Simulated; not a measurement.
# How long does CCSD(T) take for SiNSF?

SiNSF (SMILES F[Si]#[N+][S-]) has 4 atoms, and is taken here as neutral and with spin multiplicity 3, which need not be its ground state. A run at the CCSD(T)/def2-TZVPP level (146 basis functions) finished in 2.6 min, on 1 thread of an Arm Neoverse V1. Every run below took under five minutes.

Neighbour distances: Si–F 1.65 Å, N–S 1.57 Å, Si–N 1.76 Å. Single points, run with an electronic-structure code. Settings: unrestricted. Each one ran with 1 thread of an Arm Neoverse V1.

| Method | Basis | Energy (hartree) | Correlation energy (hartree) | Dipole (D) | Wall time | Notes |
| --- | --- | --- | --- | --- | --- | --- |
| PBE0 | def2-TZVPD (166 functions) | −841.95350 | – | 1.62 | 12 s | also forces |
| CCSD(T) | def2-TZVPP (146 functions) | −841.19571 | −0.74089 | – | 2.6 min | 12 frozen orbitals |

No ratio is drawn from the two times, since the runs differ in settings.

The CCSD(T)/def2-TZVPP run was launched with `dft run input.yaml --threads 1 --pin off --max-ram 2610MiB --events-out events.jsonl --progress --plain --runs-dir runs`.

Times are wall-clock times, each measured once on a shared host, where other jobs can slow it. The times of the program are those of a development build of December 2026. Unless noted, its times include a search for a lower state from other starts. The results hold for the settings shown, and need not be converged.
